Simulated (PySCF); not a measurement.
# PbNH6 at 2 levels of theory: results, times and hardware

PbNH6 has 8 atoms, and is taken here with a charge of +1 and with spin multiplicity 1. A run at the ωB97X level (70 basis functions) finished in 2.9 s in PySCF, on 2 threads of an Arm Neoverse V2, building on an earlier run. Every run below took under ten seconds.

Neighbour distances: Pb–N 2.39 Å, Pb–H 1.74 Å, N–H 1.02 Å. Single points with forces, run with PySCF 2.14.0. Settings: Pb def2-SVP with ECP60, H def2-SVP, N def2-SVP (70 functions); density fitting; started from an earlier run. Each run used 2 threads of an Arm Neoverse V2.
- BLYP: 2.6 s; energy −250.82742 hartree, HOMO–LUMO gap 6.26 eV
- ωB97X: 2.9 s; energy −250.91322 hartree, HOMO–LUMO gap 12.70 eV

No ratio is drawn from the two times, because of a start from an earlier run.

The ωB97X run was launched with `OMP_NUM_THREADS=2 python run.py`.

Times are wall-clock times, each measured once on a host shared with other jobs, which makes it rough. The results hold for the settings shown, and need not be converged.
